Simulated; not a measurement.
# C10H14Br2MnO4: results and run times by method

C10H14Br2MnO4 has 31 atoms, and is taken here with a charge of +1 and with spin multiplicity 5, which need not be its ground state. A run at the PBE0-D4/def2-TZVP level (659 basis functions) took 20 s, on one NVIDIA H100 GPU and 2 threads of an AMD EPYC 7R13 (Zen 3). Every run below took under a minute.

Neighbour distances include: Mn–Br 2.41 Å, Mn–O 1.91 Å, C–O 1.28 Å, C–C 1.41 to 1.51 Å. Single points, run with an electronic-structure code. Settings: def2-TZVP (659 functions); unrestricted; no search from other starts; density fitting. Hardware for each run: one NVIDIA H100 GPU and 2 threads of an AMD EPYC 7R13 (Zen 3).

| Method | Energy (hartree) | Wall time | Notes |
| --- | --- | --- | --- |
| PBE-D4 | −6988.11981 | 17 s | started from an earlier run |
| r²SCAN-D4 | −6989.49875 | 15 s | started from an earlier run |
| PBE0-D4 | −6988.27618 | 20 s |  |

No ratio to PBE-D4 is drawn for r²SCAN-D4 or PBE0-D4, because of different settings or a start from an earlier run.

The PBE0-D4 run was launched with `dft run in.yaml --threads 2 --pin off --events-out ev --progress --plain --max-ram 32768MiB --backend cuda --devices 0, --max-vram 18GiB`.

Times are wall-clock times, each measured once on a shared host, where other jobs can slow it. Other jobs may have used the GPU too. The times of the program are those of a development build of December 2026. The results hold for the settings shown, and need not be converged.
